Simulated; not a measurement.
# How long does CCSD(T) take for LiN?

LiN has 2 atoms, and is taken here as neutral and with spin multiplicity 3, which need not be its ground state. A run at the CCSD(T)/def2-QZVPP level (92 basis functions) needed 6.0 s, on 4 threads of an Arm Neoverse V2. Every run below took under a minute.

Neighbour distances: Li–N 1.83 Å. Single points, computed with an electronic-structure code. Settings: def2-QZVPP (92 functions); unrestricted.

| Method | Energy (hartree) | Correlation energy (hartree) | Wall time | Hardware | Notes |
| --- | --- | --- | --- | --- | --- |
| BLYP | −62.15080 | – | 4.2 s | 1 thread, Arm Neoverse V2 |  |
| PBE | −62.06842 | – | 3.0 s | 1 thread, Arm Neoverse V2 |  |
| B97M-V | −62.17366 | – | 14 s | 1 thread, Arm Neoverse V2 |  |
| r²SCAN | −62.12361 | – | 9.0 s | 1 thread, Arm Neoverse V2 |  |
| HF | −61.83937 | – | 1.3 s | 1 thread, Arm Neoverse V2 |  |
| B3LYP | −62.16959 | – | 2.3 s | 1 thread, Arm Neoverse V2 |  |
| PBE0 | −62.07544 | – | 2.2 s | 1 thread, Arm Neoverse V2 |  |
| ωB97M-V | −62.13667 | – | 9.5 s | 1 thread, Arm Neoverse V2 |  |
| B2PLYP | −62.10807 | – | 4.3 s | 1 thread, Arm Neoverse V2 | 2 frozen orbitals |
| CCSD(T) | −62.01443 | −0.17506 | 6.0 s | 4 threads, Arm Neoverse V2 | 2 frozen orbitals |

No ratio to PBE is drawn for the higher levels, because of different hardware or searches for a lower state.

The CCSD(T) run was launched with `dft run in.yaml --threads 4 --pin off --events-out ev --progress --plain --max-ram 9574MiB`.

Each time is the wall time of a single run on a host shared with other jobs, which makes it rough. The times of the program are those of a development build of December 2026. Unless noted, its times include a search for a lower state from other starts. Results belong to these settings; their convergence is not shown here.
